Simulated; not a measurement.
# GaSi2PH6 at 2 levels of theory: results, times and hardware

GaSi2PH6 has 10 atoms, and is taken here as neutral and with spin multiplicity 1. A run at the r²SCAN-D4/def2-SVP level (116 basis functions) needed 3.3 s, on 2 threads of an Arm Neoverse V2. Every run below took under ten seconds.

Neighbour distances include: Ga–P 2.37 Å, Ga–Si 2.42 to 2.77 Å, Si–P 2.24 Å, Ga–H 1.65 Å. Single points, computed with an electronic-structure code. Each one ran with 2 threads of an Arm Neoverse V2.
- r²SCAN-D4 (def2-SVP, 116 functions; no search from other starts): 3.3 s; energy −2848.12515 hartree, HOMO–LUMO gap 2.16 eV
- HF (STO-3G, 51 functions): 0.99 s; energy −2812.43009 hartree

No ratio is drawn from the two times, since the runs differ in settings.

The r²SCAN-D4/def2-SVP run was launched with `dft run input.yaml --threads 2 --pin off --max-ram 4350MiB --events-out events.jsonl --progress --plain --runs-dir runs`.

Times are wall-clock times, each measured once on a shared host, where other jobs can slow it. The times of the program are those of a development build of December 2026. Unless noted, its times include a search for a lower state from other starts. Results belong to these settings; their convergence is not shown here.
